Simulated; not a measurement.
How long does CCSD(T) take for B6N6H18?

B6N6H18 has 30 atoms, and is taken here as neutral and with spin multiplicity 1. A run at the CCSD(T)/def2-SVP level (258 basis functions) needed 19 s, on one NVIDIA H100 GPU and 2 threads of an AMD EPYC 7R13 (Zen 3), building on an earlier run. Every run below took under a minute.

Neighbour distances: B–N 1.56 to 1.59 Å, N–H 1.02 to 1.03 Å, B–H 1.22 to 1.24 Å. Single points, run with an electronic-structure code. Settings: no search from other starts; started from an earlier run. Each run used one NVIDIA H100 GPU and 2 threads of an AMD EPYC 7R13 (Zen 3).

Method     Basis                      Energy (hartree)  Correlation energy (hartree)  HOMO–LUMO gap (eV)  Dipole (D)  Wall time  Notes
PBE-D4     def2-TZVP (480 functions)  −488.37217        –                             4.62                –           9.5 s      density fitting
r²SCAN-D4  def2-TZVP (480 functions)  −488.73765        –                             5.58                –           12 s       density fitting
HF         def2-TZVP (480 functions)  −485.80224        –                             12.20               –           8.0 s      density fitting
B3LYP-D4   def2-TZVP (480 functions)  −489.09809        –                             6.19                –           10 s       density fitting
PBE0-D4    def2-TZVP (480 functions)  −488.45141        –                             6.67                8.17        6.5 s      density fitting; also forces
MP2        def2-TZVP (480 functions)  −487.76170        −1.95933                      –                   –           14 s       12 frozen orbitals
RPA@PBE    def2-TZVP (480 functions)  −488.87127        −3.18884                      –                   –           17 s       12 frozen orbitals
CCSD(T)    def2-SVP (258 functions)   −487.09388        −1.80602                      –                   –           19 s       12 frozen orbitals

No ratio to PBE-D4/def2-TZVP is drawn for the higher levels, because of different settings or a start from an earlier run.

The CCSD(T)/def2-SVP run was launched with:
    dft run in.yaml --threads 2 --pin off --events-out ev --progress --plain --max-ram 32768MiB --backend cuda --devices 0, --max-vram 18GiB

Each time is the wall time of a single run on a shared host, where other jobs can slow it. Other jobs may have used the GPU too. The times of the program are those of a development build of December 2026. Results belong to these settings; their convergence is not shown here.
